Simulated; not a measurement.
The cost of calculations on C2H4Li2O

C2H4Li2O has 9 atoms, and is taken here as neutral and with spin multiplicity 3, which need not be its ground state. A run at the PBE0/def2-TZVPD level (184 basis functions) finished in 36 s, on 1 thread of an AMD EPYC 9B45 (Zen 5). Every run below took under a minute.

Neighbour distances include: C–O 1.34 Å, C–C 1.34 Å, Li–O 1.79 Å, Li–Li 2.32 Å. Single point, run with an electronic-structure code. Settings: def2-TZVPD (184 functions); unrestricted. PBE0 took 36 s on 1 thread of an AMD EPYC 9B45 (Zen 5). Result: energy −168.62401 hartree.

Another geometry was used too. Neighbour distances include: C–O 1.32 Å, C–C 1.33 Å, Li–O 1.77 to 1.81 Å, Li–Li 2.23 Å. Single point, computed with an electronic-structure code. Settings: def2-SVP (80 functions); unrestricted; no search from other starts. r²SCAN-D4 took 2.2 s on 1 thread of an AMD EPYC 9B45 (Zen 5). Result: energy −168.55771 hartree.

The PBE0/def2-TZVPD run was launched with:
    dft run input.yaml --threads 1 --pin off --max-ram 2610MiB --events-out events.jsonl --progress --plain --runs-dir runs

Times are wall-clock times, each measured once on a shared host, where other jobs can slow it. The times of the program are those of a development build of December 2026. Unless noted, its times include a search for a lower state from other starts. Results belong to these settings; their convergence is not shown here.
